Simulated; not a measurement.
# What BLYP and CCSD(T) cost for CH5ClSeSi

CH5ClSeSi (SMILES C[SiH](Cl)[SeH]) has 9 atoms, and is taken here as neutral and with spin multiplicity 1. A run at the CCSD(T)/def2-TZVPP level (233 basis functions) took 53 s, on 4 threads of an Intel Xeon Platinum 8581C (Emerald Rapids). Every run below took under a minute.

Neighbour distances include: Si–Se 2.27 Å, Si–Cl 2.06 Å, Si–C 1.86 Å, Se–H 1.47 Å. Single points, run with an electronic-structure code. Each one ran with 4 threads of an Intel Xeon Platinum 8581C (Emerald Rapids).

| Method | Basis | Energy (hartree) | Correlation energy (hartree) | HOMO–LUMO gap (eV) | Dipole (D) | Wall time | Notes |
| --- | --- | --- | --- | --- | --- | --- | --- |
| BLYP-D4 | def2-TZVPP (233 functions) | −3192.51037 | – | 5.01 | – | 1.1 s |  |
| revPBE-D4 | def2-TZVPP (233 functions) | −3192.15963 | – | 5.13 | – | 1.2 s |  |
| B97M-V | def2-TZVPP (233 functions) | −3191.86724 | – | 5.67 | – | 3.4 s |  |
| r²SCAN-D4 | def2-TZVPP (233 functions) | −3192.40602 | – | 5.68 | 1.91 | 2.3 s | also forces |
| HSE06-D4 | def2-TZVPP (233 functions) | −3191.88174 | – | 6.39 | – | 2.2 s |  |
| LC-ωPBE | def2-TZVPP (233 functions) | −3191.92825 | – | 12.08 | – | 1.6 s |  |
| PBE0-D4 | def2-TZVPP (233 functions) | −3191.89615 | – | 7.16 | – | 2.1 s |  |
| B2PLYP | def2-TZVPP (233 functions) | −3191.82480 | – | – | – | 3.3 s | 20 frozen orbitals |
| MP2 | def2-QZVPP (436 functions) | −3190.37363 | −1.10970 | – | – | 14 s | 20 frozen orbitals |
| RPA@PBE | def2-TZVPP (233 functions) | −3190.39815 | −1.26043 | – | – | 2.5 s | 20 frozen orbitals |
| CCSD(T) | def2-TZVPP (233 functions) | −3190.03670 | −0.84389 | – | – | 53 s | 20 frozen orbitals |

With matching settings and hardware, B2PLYP/def2-TZVPP took about 2.8 times as long as BLYP-D4/def2-TZVPP, RPA@PBE/def2-TZVPP about 2.2 times and CCSD(T)/def2-TZVPP about 46 times. No ratio to BLYP-D4/def2-TZVPP is drawn for r²SCAN-D4/def2-TZVPP or MP2/def2-QZVPP, since the runs differ in settings.

The CCSD(T)/def2-TZVPP run was launched with `dft run in.yaml --threads 4 --pin off --events-out ev --progress --plain --max-ram 10444MiB`.

Times are wall-clock times, each measured once on a shared host, where other jobs can slow it. The times of the program are those of a development build of December 2026. Unless noted, its times include a search for a lower state from other starts. Results belong to these settings; their convergence is not shown here.
